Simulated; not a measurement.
# What r²SCAN and CCSD(T) cost for C4H7BOSi

C4H7BOSi (SMILES BC1=C(O)[SiH2]C=C1) has 14 atoms, and is taken here as neutral and with spin multiplicity 1. A run at the CCSD(T)/def2-SVP level (137 basis functions) needed 23 s, on 2 threads of an Intel Xeon Platinum 8488C (Sapphire Rapids). Every run below took under a minute.

Neighbour distances include: Si–C 1.86 to 1.91 Å, C–O 1.31 Å, C–C 1.35 to 1.48 Å, B–C 1.51 Å. Single points, run with an electronic-structure code. Each one ran with 2 threads of an Intel Xeon Platinum 8488C (Sapphire Rapids).

| Method | Basis | Energy (hartree) | Correlation energy (hartree) | Wall time | Notes |
| --- | --- | --- | --- | --- | --- |
| MP2 | def2-TZVPP (326 functions) | −545.16636 | −1.08068 | 12 s | 11 frozen orbitals |
| CCSD(T) | def2-SVP (137 functions) | −544.66784 | −0.97362 | 23 s | 11 frozen orbitals |

No cost ratio is given, since the runs differ in settings.

Another geometry was used too. Neighbour distances include: Si–C 1.87 to 1.91 Å, C–O 1.33 Å, C–C 1.34 to 1.47 Å, B–C 1.52 Å. Single point, run with an electronic-structure code. Settings: def2-SVP (137 functions); no search from other starts. r²SCAN-D4 took 2.3 s on 2 threads of an Intel Xeon Platinum 8488C (Sapphire Rapids). Result: energy −545.69312 hartree, HOMO–LUMO gap 2.71 eV.

The CCSD(T)/def2-SVP run was launched with `dft run input.yaml --threads 2 --pin off --max-ram 5220MiB --events-out events.jsonl --progress --plain --runs-dir runs`.

Times are wall-clock times, each measured once on a shared host, where other jobs can slow it. The program was a development build of December 2026, and later builds may differ in speed. Unless noted, its times include a search for a lower state from other starts. The results hold for the settings shown, and need not be converged.
